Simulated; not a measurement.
# LiBSiH4O at 6 levels of theory: results, times and hardware

LiBSiH4O has 8 atoms, and is taken here as neutral and with spin multiplicity 1. A run at the CCSD(T)/def2-TZVPP level (179 basis functions) needed 33 s, on 2 threads of an Arm Neoverse V2. Every run below took under a minute.

Neighbour distances include: Si–O 1.60 Å, Li–Si 2.59 Å, B–O 1.51 Å, Li–B 2.13 Å. Single points, computed with an electronic-structure code. Settings: def2-TZVPP (179 functions). Hardware for each run: 2 threads of an Arm Neoverse V2.
- PBE-D4: 1.8 s; energy −399.28383 hartree
- r²SCAN-D4: 3.8 s; energy −399.49242 hartree
- B3LYP-D4: 2.6 s; energy −399.62949 hartree
- PBE0-D4: 2.5 s; energy −399.32138 hartree, HOMO–LUMO gap 4.46 eV
- ωB97M-V: 8.0 s; energy −399.51210 hartree
- CCSD(T) (7 frozen orbitals): 33 s; energy −398.92074 hartree, correlation energy −0.57885 hartree

At the same numerical settings on the same kind of machine, r²SCAN-D4 took about 2.1 times as long as PBE-D4, ωB97M-V about 4.5 times and CCSD(T) about 18 times.

The CCSD(T) run was launched with `dft run in.yaml --threads 2 --pin off --events-out ev --progress --plain --max-ram 4352MiB`.

Each time is the wall time of a single run on a host shared with other jobs, which makes it rough. The times of the program are those of a development build of December 2026. Unless noted, its times include a search for a lower state from other starts. Results belong to these settings; their convergence is not shown here.
